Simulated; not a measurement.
# What SVWN5 and CCSD(T) cost for BNO2F

BNO2F (SMILES O=N[O-].[B]F) has 5 atoms, and is taken here with a charge of −1 and with spin multiplicity 1. A run at the CCSD(T)/6-31G* level (75 basis functions) finished in 5.1 s, on 1 thread of an Intel Xeon at 2.7 GHz. Every run below took under ten seconds.

Neighbour distances: N–O 1.27 Å, B–F 1.24 Å. No bond of normal length joins BF and NO2, which come within 2.75 Å. Single points, computed with an electronic-structure code. Settings: 6-31G* (75 functions). Each one ran with 1 thread of an Intel Xeon at 2.7 GHz.

| Method | Energy (hartree) | Correlation energy (hartree) | Wall time | Notes |
| --- | --- | --- | --- | --- |
| SVWN5 | −327.40145 | – | 0.63 s |  |
| revPBE | −329.70621 | – | 1.1 s |  |
| B97M-V | −329.71777 | – | 3.9 s |  |
| HF | −328.17557 | – | 0.77 s |  |
| B3LYP | −329.79585 | – | 1.2 s |  |
| HSE06 | −329.43190 | – | 1.5 s |  |
| ωB97M-V | −329.71296 | – | 3.9 s |  |
| B2PLYP | −329.51945 | – | 2.1 s | 5 frozen orbitals |
| MP2 | −328.94766 | −0.77209 | 0.79 s | 5 frozen orbitals |
| RPA@PBE | −329.26908 | −1.15661 | 2.7 s | 5 frozen orbitals |
| CCSD(T) | −328.98657 | −0.81100 | 5.1 s | 5 frozen orbitals |

At the same numerical settings on the same kind of machine, ωB97M-V took about as long as B97M-V, and B2PLYP about 0.54 times as long. A ratio under one can come from fewer iterations or a quieter host. No ratio to B97M-V is drawn for MP2, RPA@PBE or CCSD(T), because of different settings, searches for a lower state or a very short run. MP2 gives 95 % of the correlation energy of CCSD(T).

The CCSD(T) run was launched with `dft run in.yaml --threads 1 --pin off --max-ram 2610MiB --events-out events.jsonl --progress --plain --runs-dir runs`.

Times are wall-clock times, each measured once on a shared host, where other jobs can slow it. The program was a development build of December 2026, and later builds may differ in speed. Unless noted, its times include a search for a lower state from other starts. The results hold for the settings shown, and need not be converged.
